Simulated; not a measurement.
# How long does r²SCAN take for Sc5AlN6?

The system is a crystal of composition Sc5AlN6. A run at the r²SCAN level (12 atoms, 12×12×4 k mesh) finished in 66 s, on 4 threads of an Arm Neoverse V2. Every run below took under five minutes.

Cell: 12 atoms, space group P4/mmm, edges of 3.160, 3.160 and 13.294 Å, angles of 90°, 11.07 Å³ per atom. Single points with forces and stress, run with an electronic-structure code. Settings: no spin polarisation. Each run used 4 threads of an Arm Neoverse V2.
- PBE (plane waves to 420 eV with PAW; 8×8×2 mesh): 5.4 s; gap 0.07 eV, pressure 0.0 GPa, largest force 0.015 eV/Å
- PBEsol (plane waves to 420 eV with PAW; 12×12×4 mesh; also bands on a path, DOS, populations and fields on a grid): 37 s; no gap, pressure −5.9 GPa, largest force 0.038 eV/Å
- r²SCAN (plane waves to 500 eV with PAW; 12×12×4 mesh; also bands on a path, DOS, populations and fields on a grid): 66 s; gap 0.42 eV, pressure −2.4 GPa, largest force 0.077 eV/Å

No ratio to PBE is drawn for r²SCAN, since the runs differ in settings.

The r²SCAN run was launched with `dft run input.yaml --threads 4 --pin off --max-ram 8192MiB --backend cpu --events-out ev --progress --plain --runs-dir out`.

Times are wall-clock times, each measured once on a host shared with other jobs, which makes it rough. The program was a development build of December 2026, and later builds may differ in speed. Gaps are read on the k mesh, which can miss the band edges. The results hold for the settings shown, and need not be converged.
